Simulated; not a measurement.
# Timings for Sr5S6: PBE, PBE0 and more

Sr5S6 has 11 atoms, and is taken here as neutral and with spin multiplicity 3, which need not be its ground state. A run at the PBE0-D4/def2-SVP level (223 basis functions) took 2.6 min, on 4 threads of an AMD EPYC. Every run below took under five minutes.

Neighbour distances: Sr–Sr 3.79 to 4.31 Å, Sr–S 2.73 to 2.98 Å. Single points, run with an electronic-structure code. Settings: def2-SVP (223 functions); unrestricted; no search from other starts; core potential. Each one ran with 4 threads of an AMD EPYC.
- PBE-D4 (started from an earlier run): 2.3 min; energy −2541.62078 hartree
- revPBE-D4 (started from an earlier run): 2.1 min; energy −2542.33468 hartree
- PBE0-D4: 2.6 min; energy −2541.77761 hartree

No ratio to PBE-D4 is drawn for PBE0-D4, since the runs differ in settings.

The PBE0-D4 run was launched with `dft run in.yaml --threads 4 --pin off --events-out ev --progress --plain --max-ram 6963MiB`.

Each time is the wall time of a single run on a host shared with other jobs, which makes it rough. The program was a development build of December 2026, and later builds may differ in speed. The results hold for the settings shown, and need not be converged.
